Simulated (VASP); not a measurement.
# How long does r²SCAN take for Na5Li3Cl8?

The system is a crystal of composition Na5Li3Cl8. A run at the r²SCAN-D3(BJ) level (16 atoms, 3×3×3 k mesh) needed 25 min in VASP, with 1 MPI rank on an AMD EPYC (Zen 5).

Cell: 16 atoms, space group R-3m, edges of 7.784 Å, angles of 60°, 20.84 Å³ per atom. Single point with forces and stress, run with VASP 6.6.1. Settings: plane waves to 750 eV with PAW (Cl, Li_sv, Na_pv); a 4×4×4 k mesh; no spin polarisation. PBE took 9.6 min with 1 MPI rank on an AMD EPYC (Zen 5). Result: gap 5.29 eV, pressure 0.0 GPa.

Another cell: 16 atoms, space group R-3m, edges of 7.602, 7.602 and 7.630 Å, angles of 60.1°, 60.1° and 60°, 19.52 Å³ per atom. Single point with forces, stress and fields on a grid, run with VASP 6.6.1. Settings: plane waves to 830 eV with PAW (Cl, Li_sv, Na_pv); a 3×3×3 k mesh; no spin polarisation. r²SCAN-D3(BJ) took 25 min with 1 MPI rank on an AMD EPYC (Zen 5). Result: gap 6.45 eV, pressure −0.3 GPa, largest force 0.012 eV/Å.

The time of r²SCAN-D3(BJ) includes a first step with PBE, which took 5.3 min.

Each step of the r²SCAN-D3(BJ) run was launched with `mpirun -np 1 vasp_std > vasp.out`.

Each time is the wall time of a single run on a host shared with other jobs, which makes it rough. Gaps are read on the k mesh, which can miss the band edges. Results belong to these settings; their convergence is not shown here.
